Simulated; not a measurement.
# The cost of calculations on Hf3Nb2Ga3

The system is a crystal of composition Hf3Nb2Ga3. A relaxation of cell and atoms at the r²SCAN level (16 atoms, 5×5×6 k mesh) took 3.5 min, on 6 threads of an Intel Xeon Platinum 8259CL (Cascade Lake).

Starting cell: 16 atoms, space group P6_3/mcm, edges of 7.879, 7.879 and 5.447 Å, angles of 90°, 90° and 120°, 18.30 Å³ per atom. Relaxation of cell and atoms, run with an electronic-structure code. Settings: plane waves to 500 eV with PAW (an earlier set); a 5×5×6 k mesh; no spin polarisation. r²SCAN took 3.5 min on 6 threads of an Intel Xeon Platinum 8259CL (Cascade Lake). Result: relaxed volume 18.37 Å³/atom, no gap.

Starting cell: 16 atoms, space group P6_3/mcm, edges of 7.894, 7.894 and 5.450 Å, angles of 90°, 90° and 120°, 18.38 Å³ per atom. Relaxation of cell and atoms, computed with an electronic-structure code. Settings: plane waves to 420 eV with PAW; a 6×6×6 k mesh; no spin polarisation. PBE took 11 min on 1 thread of an Arm Neoverse V1. Result: relaxed volume 18.61 Å³/atom, no gap.

The r²SCAN run was launched with `dft run input.yaml --threads 6 --pin off --max-ram 14336MiB --backend cpu --events-out ev --progress --plain --runs-dir out`.

Each time is the wall time of a single run on a host shared with other jobs, which makes it rough. The times of the program are those of a development build of December 2026. The results hold for the settings shown, and need not be converged.
